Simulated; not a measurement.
What PBE and r²SCAN cost for La4YO

The system is a crystal of composition La4YO. A run at the r²SCAN level (6 atoms, 12×12×2 k mesh) took 15 s, on 1 thread of an AMD EPYC 9R45 (Zen 5). Every run below took under a minute.

Starting cell: 6 atoms, space group P-3m1, edges of 3.600, 3.600 and 13.300 Å, angles of 90°, 90° and 120°, 24.88 Å³ per atom. Relaxation of cell and atoms, run with an electronic-structure code. Settings: plane waves to 420 eV with PAW; a 5×5×2 k mesh; no spin polarisation. PBE took 10 s on 1 thread of an AMD EPYC 9R45 (Zen 5). Result: relaxed volume 30.59 Å³/atom, no gap.

Another cell: 6 atoms, space group P-3m1, edges of 3.732, 3.732 and 15.319 Å, angles of 90°, 90° and 120°, 30.79 Å³ per atom. Single point with forces and stress, run with an electronic-structure code. Settings: plane waves to 500 eV with PAW; a 12×12×2 k mesh; no spin polarisation. r²SCAN took 15 s on 1 thread of an AMD EPYC 9R45 (Zen 5). Result: no gap, pressure 0.1 GPa, largest force 0.102 eV/Å.

The r²SCAN run was launched with:
    dft run input.yaml --threads 1 --pin off --max-ram 2560MiB --backend cpu --events-out ev --progress --plain --runs-dir out

Each time is the wall time of a single run on a host shared with other jobs, which makes it rough. The program was a development build of December 2026, and later builds may differ in speed. The results hold for the settings shown, and need not be converged.
